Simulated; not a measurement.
How long does r²SCAN take for C3H5ClSeSi?

C3H5ClSeSi (SMILES C#CC[Se][SiH2]Cl) has 11 atoms, and is taken here as neutral and with spin multiplicity 1. A run at the r²SCAN-D4/def2-SVP level (135 basis functions) took 1.7 s, on 4 threads of an Arm Neoverse V2. Every run below took under ten seconds.

Neighbour distances include: Si–Se 2.28 Å, C–Se 2.00 Å, Si–Cl 2.01 Å, C–C 1.20 to 1.43 Å. Single points, computed with an electronic-structure code. Each one ran with 4 threads of an Arm Neoverse V2.

Method     Basis                     Energy (hartree)  Wall time  Notes
r²SCAN-D4  def2-SVP (135 functions)  −3267.81996       1.7 s      no search from other starts
HF         STO-3G (56 functions)     −3228.86256       0.22 s

No ratio is drawn from the two times, since the runs differ in settings.

The r²SCAN-D4/def2-SVP run was launched with:
    dft run input.yaml --threads 4 --pin off --max-ram 7830MiB --events-out events.jsonl --progress --plain --runs-dir runs

Times are wall-clock times, each measured once on a host shared with other jobs, which makes it rough. The times of the program are those of a development build of December 2026. Unless noted, its times include a search for a lower state from other starts. The results hold for the settings shown, and need not be converged.
